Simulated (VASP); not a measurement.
# Gd3Zn at 2 levels of theory: results, times and hardware

The system is a crystal of composition Gd3Zn. A run at the r²SCAN level (8 atoms, 5×3×5 k mesh) needed 4.2 h in VASP, with 1 MPI rank on an AMD EPYC (Zen 5).

Cell: 8 atoms, space group Pm-3m, edges of 4.821, 9.642 and 4.821 Å, angles of 90°, 28.01 Å³ per atom. Single points with populations, computed with VASP 6.6.1. Settings: a 5×3×5 k mesh; spin-polarised.

| Method | Basis | Gap (eV) | Pressure (GPa) | Wall time | Hardware |
| --- | --- | --- | --- | --- | --- |
| PBEsol | PAW (Gd, Zn), 600 eV | none | −3.2 | 60 min | 4 MPI ranks, Intel Xeon Platinum 8375C (Ice Lake) |
| r²SCAN | PAW (Gd, Zn), 800 eV | none | −0.7 | 4.2 h | 1 MPI rank, AMD EPYC (Zen 5) |

No ratio is drawn from the two times, since the runs differ in hardware and settings. The time of r²SCAN includes a first step with PBE, which took 2.3 h.

Each step of the r²SCAN run was launched with `mpirun -np 1 vasp_std > vasp.out`.

Each time is the wall time of a single run on a host shared with other jobs, which makes it rough. The results hold for the settings shown, and need not be converged.
